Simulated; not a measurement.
# What PBE and r²SCAN cost for LiSc3

The system is a crystal of composition LiSc3. A run at the r²SCAN level (4 atoms, 12×12×4 k mesh) needed 40 s, on 1 thread of an Intel Xeon at 2.7 GHz. Every run below took under five minutes.

Cell: 4 atoms, space group P4/mmm, edges of 3.303, 3.303 and 8.458 Å, angles of 90°, 23.07 Å³ per atom. Single points with forces and stress, computed with an electronic-structure code. Settings: a 12×12×4 k mesh; no spin polarisation. Each run used 1 thread of an Intel Xeon at 2.7 GHz.

| Method | Basis | Gap (eV) | Pressure (GPa) | Largest force (eV/Å) | Wall time | Notes |
| --- | --- | --- | --- | --- | --- | --- |
| PBE | PAW, 420 eV | none | 0.0 | 0.000 | 77 s | also bands on a path, DOS, Bader charges and populations |
| r²SCAN | PAW, 500 eV | none | 0.7 | 0.072 | 40 s |  |

No ratio is drawn from the two times, since the runs differ in settings.

The r²SCAN run was launched with `dft run input.yaml --threads 1 --pin off --max-ram 2560MiB --backend cpu --events-out ev --progress --plain --runs-dir out`.

Times are wall-clock times, each measured once on a host shared with other jobs, which makes it rough. The program was a development build of December 2026, and later builds may differ in speed. Results belong to these settings; their convergence is not shown here.
